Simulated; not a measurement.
# The cost of calculations on Ca4O3

Ca4O3 has 7 atoms, and is taken here as neutral and with spin multiplicity 3, which need not be its ground state. A run at the PBE0-D4/def2-TZVP level (237 basis functions) finished in 1.9 min, on 4 threads of an Arm Neoverse V1.

Neighbour distances: Ca–Ca 3.12 to 3.50 Å, Ca–O 2.11 to 2.18 Å. Single points, computed with an electronic-structure code. Settings: def2-TZVP (237 functions); unrestricted; no search from other starts. Hardware for each run: 4 threads of an Arm Neoverse V1.

| Method | Energy (hartree) | Wall time | Notes |
| --- | --- | --- | --- |
| PBE-D4 | −2935.34110 | 26 s | started from an earlier run |
| PBE0-D4 | −2935.48497 | 1.9 min |  |
| r²SCAN0-D4 | −2936.13563 | 1.7 min | started from an earlier run |

No ratio to PBE-D4 is drawn for PBE0-D4 or r²SCAN0-D4, because of different settings or a start from an earlier run.

The PBE0-D4 run was launched with `dft run in.yaml --threads 4 --pin off --events-out ev --progress --plain --max-ram 4787MiB`.

Each time is the wall time of a single run on a shared host, where other jobs can slow it. The program was a development build of December 2026, and later builds may differ in speed. The results hold for the settings shown, and need not be converged.
